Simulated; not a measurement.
Timings for BeSi23O48: PBEsol and HSE06

The system is a supercell of composition BeSi23O48. A run at the HSE06 level (72 atoms, 1×1×1 shifted k mesh) took 17 s, on one NVIDIA GB200 GPU and 8 threads of an Arm Neoverse V2.

Cell: 72 atoms, edges of 9.902, 9.902 and 10.886 Å, angles of 90°, 90° and 120°, 12.84 Å³ per atom. Single point with forces, populations and analysis of states, run with an electronic-structure code. Settings: plane waves to 420 eV with PAW; a 1×1×1 shifted k mesh; no spin polarisation; symmetry off. HSE06 took 17 s on one NVIDIA GB200 GPU and 8 threads of an Arm Neoverse V2. Result: gap 0.63 eV, largest force 0.676 eV/Å.

The forces show that the atoms are well away from equilibrium.

Starting cell: 72 atoms, edges of 9.902, 9.902 and 10.886 Å, angles of 90°, 90° and 120°, 12.84 Å³ per atom. Its atoms' positions may differ from those above. Relaxation of the atoms, computed with an electronic-structure code. Further output: populations. Settings: plane waves to 420 eV with PAW; a 1×1×1 shifted k mesh; no spin polarisation; symmetry off. PBEsol took 6.8 s on one NVIDIA GB200 GPU and 8 threads of an Arm Neoverse V2. Result: gap 0.04 eV.

The HSE06 run was launched with:
    dft run in.yaml --threads 8 --pin off --max-ram 118750MiB --runs-dir r --events-out ev --progress --plain --backend cuda --devices 0, --max-vram 170GiB

Each time is the wall time of a single run on a shared host, where other jobs can slow it. Other jobs may have used the GPU too. The times of the program are those of a development build of December 2026. Gaps lie between the cell's highest filled and lowest empty level on the k mesh. The 1×1×1 mesh is coarse, and a denser one would cost more. Results belong to these settings; their convergence is not shown here.
